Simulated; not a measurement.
# How long does PBE0 take for C4Co?

C4Co has 5 atoms, and is taken here as neutral and with spin multiplicity 2. A run at the PBE0-D4/def2-TZVP level (169 basis functions) took 24 s, on 4 threads of an Arm Neoverse N1, building on an earlier run. Every run below took under five minutes.

Neighbour distances: Co–C 1.96 to 1.98 Å, C–C 1.44 to 1.56 Å. Single points, run with an electronic-structure code. Settings: def2-TZVP (169 functions); unrestricted; no search from other starts; started from an earlier run. Hardware for each run: 4 threads of an Arm Neoverse N1.

| Method | Energy (hartree) | Dipole (D) | Wall time | Notes |
| --- | --- | --- | --- | --- |
| PBE-D4 | −1534.54904 | 4.42 | 13 s | also forces |
| r²SCAN-D4 | −1534.84858 | – | 29 s |  |
| PBE0-D4 | −1534.51166 | – | 24 s |  |
| r²SCANh-D4 | −1534.80769 | – | 39 s |  |
| ωB97M-V | −1534.79946 | – | 66 s |  |

No ratio to PBE-D4 is drawn for the higher levels, since the runs differ in settings. ⟨S²⟩ of the unrestricted determinant reaches 1.12, against 0.75 for a pure spin state.

The PBE0-D4 run was launched with `dft run in.yaml --threads 4 --pin off --events-out ev --progress --plain --max-ram 8704MiB`.

Times are wall-clock times, each measured once on a host shared with other jobs, which makes it rough. The times of the program are those of a development build of December 2026. The results hold for the settings shown, and need not be converged.
